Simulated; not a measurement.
# How long does CCSD(T) take for NaSiH2I?

NaSiH2I has 5 atoms, and is taken here as neutral and with spin multiplicity 1. A run at the CCSD(T)/def2-TZVPP level (152 basis functions) needed 38 s, on 2 threads of an Arm Neoverse V2.

Neighbour distances: Si–I 2.43 Å, Na–I 3.45 Å, Na–Si 2.81 Å, I–H 1.81 Å. Single points, computed with an electronic-structure code. Settings: def2-TZVPP (152 functions); core potential. Each one ran with 2 threads of an Arm Neoverse V2.

| Method | Energy (hartree) | Correlation energy (hartree) | HOMO–LUMO gap (eV) | Wall time | Notes |
| --- | --- | --- | --- | --- | --- |
| PBE-D4 | −750.25580 | – | – | 2.1 s |  |
| r²SCAN-D4 | −750.57174 | – | – | 4.9 s |  |
| B3LYP-D4 | −750.64874 | – | – | 3.3 s |  |
| PBE0-D4 | −750.30258 | – | 2.68 | 3.0 s |  |
| ωB97M-V | −750.43032 | – | – | 12 s |  |
| CCSD(T) | −749.23444 | −0.86961 | – | 38 s | 10 frozen orbitals |

With matching settings and hardware, r²SCAN-D4 took about 2.3 times as long as PBE-D4, ωB97M-V about 5.6 times and CCSD(T) about 17 times.

The CCSD(T) run was launched with `dft run in.yaml --threads 2 --pin off --events-out ev --progress --plain --max-ram 4352MiB`.

Each time is the wall time of a single run on a shared host, where other jobs can slow it. The program was a development build of December 2026, and later builds may differ in speed. Unless noted, its times include a search for a lower state from other starts. The results hold for the settings shown, and need not be converged.
